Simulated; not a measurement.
How long does r²SCAN take for Y3ScRu4?

The system is a crystal of composition Y3ScRu4. A run at the r²SCAN level (8 atoms, 6×6×6 k mesh) took 42 s, on 1 thread of an Arm Neoverse V1.

Cell: 8 atoms, space group R-3m, edges of 5.633 Å, angles of 72.1°, 19.67 Å³ per atom. Single points with forces and stress, computed with an electronic-structure code. Settings: a 6×6×6 k mesh; no spin polarisation. Each run used 1 thread of an Arm Neoverse V1.

Method  Basis        Gap (eV)  Pressure (GPa)  Wall time  Notes
PBE     PAW, 420 eV  none      0.0             2.2 min    also bands on a path, DOS, Bader charges, populations and fields on a grid
r²SCAN  PAW, 500 eV  none      −1.8            42 s

No cost ratio is given, since the runs differ in settings.

The r²SCAN run was launched with:
    dft run input.yaml --threads 1 --pin off --max-ram 2560MiB --backend cpu --events-out ev --progress --plain --runs-dir out

Times are wall-clock times, each measured once on a host shared with other jobs, which makes it rough. The times of the program are those of a development build of December 2026. The results hold for the settings shown, and need not be converged.
